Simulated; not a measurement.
# Timings for CH5GeLi: HF and r²SCAN

CH5GeLi has 8 atoms, and is taken here as neutral and with spin multiplicity 1. A run at the r²SCAN-D4/def2-SVP level (80 basis functions) finished in 2.8 s, on 1 thread of an Arm Neoverse V1. Every run below took under ten seconds.

Neighbour distances include: Ge–C 1.80 Å, Li–Ge 2.70 Å, Li–C 2.17 Å, Ge–H 1.51 Å. Single points, run with an electronic-structure code. Each run used 1 thread of an Arm Neoverse V1.

| Method | Basis | Energy (hartree) | Wall time | Notes |
| --- | --- | --- | --- | --- |
| r²SCAN-D4 | def2-SVP (80 functions) | −2125.18386 | 2.8 s | no search from other starts |
| HF | STO-3G (33 functions) | −2099.32070 | 0.22 s |  |

No cost ratio is given, since the runs differ in settings.

The r²SCAN-D4/def2-SVP run was launched with `dft run input.yaml --threads 1 --pin off --max-ram 2610MiB --events-out events.jsonl --progress --plain --runs-dir runs`.

Times are wall-clock times, each measured once on a shared host, where other jobs can slow it. The times of the program are those of a development build of December 2026. Unless noted, its times include a search for a lower state from other starts. Results belong to these settings; their convergence is not shown here.
